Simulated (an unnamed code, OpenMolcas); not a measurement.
# Si2NH5F: results and run times by method

Si2NH5F (SMILES N[Si](F)[SiH3]) has 9 atoms, and is taken here as neutral and with spin multiplicity 4, which need not be its ground state. A run at the CCSD(T)/def2-SVP level (89 basis functions) finished in 1.8 min in the unnamed code, on 1 thread of an Arm Neoverse V2.

Neighbour distances include: Si–Si 2.35 Å, Si–F 1.62 Å, Si–N 1.70 Å, Si–H 1.49 Å. Single points, computed with the unnamed code. Settings: def2-SVP (89 functions); unrestricted. Each one ran with 1 thread of an Arm Neoverse V2.

| Method | Energy (hartree) | Correlation energy (hartree) | Wall time | Notes |
| --- | --- | --- | --- | --- |
| PBE | −735.61612 | – | 24 s |  |
| revPBE | −735.90964 | – | 25 s |  |
| r²SCAN | −735.95468 | – | 58 s |  |
| HF | −734.16876 | – | 15 s |  |
| PBE0 | −735.66890 | – | 33 s |  |
| ωB97M-V | −735.95298 | – | 2.8 min |  |
| ωB97X | −736.00164 | – | 93 s |  |
| MP2 | −734.67722 | −0.50847 | 18 s | 12 frozen orbitals |
| CCSD(T) | −734.74169 | −0.57294 | 1.8 min | 12 frozen orbitals |

No ratio to PBE is drawn for the higher levels, because of different settings or searches for a lower state. MP2 gives 89 % of the correlation energy of CCSD(T).

The geometry is the same as above. Single points, computed with OpenMolcas 26.06. Settings: def2-SVP (89 functions). Hardware for each run: 1 thread of an Intel Xeon Platinum 8259CL (Cascade Lake).

| Method | Energy (hartree) | Dipole (D) | Notes |
| --- | --- | --- | --- |
| PBE | −735.61612 | 1.97 | unrestricted |
| r²SCAN | −735.95470 | 2.16 | unrestricted |
| HF | −734.16876 | 2.31 | unrestricted |
| B3LYP | −736.11301 | 2.00 | unrestricted |
| CCSD(T) | −734.74165 | – | 12 frozen orbitals; restricted open-shell |

The CCSD(T) (unnamed code) run was launched with `dft run run.yaml --threads 1 --pin off --max-ram 3480MiB --events-out events.jsonl --progress --plain --runs-dir runs`.

Each time is the wall time of a single run on a shared host, where other jobs can slow it. The unnamed code was a development build of December 2026, and later builds may differ in speed. Unless noted, its times include a search for a lower state from other starts. Results belong to these settings; their convergence is not shown here.
